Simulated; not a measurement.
# The cost of calculations on LiSiSF

LiSiSF (SMILES [F][Li-][Si+]=S) has 4 atoms, and is taken here as neutral and with spin multiplicity 1. A run at the r²SCAN-D4/def2-SVP level (59 basis functions) finished in 6.3 s, on 1 thread of an Intel Xeon at 2.5 GHz (Skylake/Cascade Lake). Every run below took under ten seconds.

Neighbour distances: Si–S 1.99 Å, Li–Si 2.59 Å, Li–F 1.58 Å. Single points, run with an electronic-structure code. Hardware for each run: 1 thread of an Intel Xeon at 2.5 GHz (Skylake/Cascade Lake).

| Method | Basis | Energy (hartree) | Wall time | Notes |
| --- | --- | --- | --- | --- |
| r²SCAN-D4 | def2-SVP (59 functions) | −794.71640 | 6.3 s | no search from other starts |
| HF | STO-3G (28 functions) | −784.13176 | 2.3 s |  |

No cost ratio is given, since the runs differ in settings. A busy host probably lengthened the runs of r²SCAN-D4/def2-SVP and HF/STO-3G.

The r²SCAN-D4/def2-SVP run was launched with `dft run input.yaml --threads 1 --pin off --max-ram 2610MiB --events-out events.jsonl --progress --plain --runs-dir runs`.

Times are wall-clock times, each measured once on a host shared with other jobs, which makes it rough. The program was a development build of December 2026, and later builds may differ in speed. Unless noted, its times include a search for a lower state from other starts. The results hold for the settings shown, and need not be converged.
